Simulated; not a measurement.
# The cost of calculations on Si63

The system is a supercell of composition Si63 with a charge of +1 per cell. A run at the HSE06 level (63 atoms, 1×1×1 shifted k mesh) finished in 88 s, on one NVIDIA H100 GPU and 2 threads of an AMD EPYC 7R13 (Zen 3).

Cell: 63 atoms, edges of 10.866 Å, angles of 90°, 20.36 Å³ per atom. Single points with forces, populations and analysis of states, computed with an electronic-structure code. Settings: a 1×1×1 shifted k mesh; spin-polarised; symmetry off. Each run used one NVIDIA H100 GPU and 2 threads of an AMD EPYC 7R13 (Zen 3).

| Method | Basis | Gap (eV) | Largest force (eV/Å) | Net moment (μB) | Wall time |
| --- | --- | --- | --- | --- | --- |
| LDA | PAW, 420 eV | 0.37 | 0.108 | 1.00 | 20 s |
| PBE | PAW, 420 eV | 0.57 | 0.026 | 1.00 | 20 s |
| r²SCAN | PAW, 500 eV | 0.91 | 0.283 | 1.00 | 29 s |
| HSE06 | PAW, 420 eV | – | 0.270 | – | 88 s |

No ratio to PBE is drawn for r²SCAN or HSE06, because of different settings or searches for a lower state. At one k point in this cell, the results of HSE06 may be off.

The HSE06 run was launched with `dft run in.yaml --threads 2 --pin off --max-ram 30400MiB --runs-dir r --events-out ev --progress --plain --backend cuda --devices 0, --max-vram 18GiB`.

Times are wall-clock times, each measured once on a host shared with other jobs, which makes it rough. Other jobs may have used the GPU too. The program was a development build of December 2026, and later builds may differ in speed. With spin, its times can include a search for a lower state. Gaps lie between the cell's highest filled and lowest empty level on the k mesh. Results belong to these settings; their convergence is not shown here.
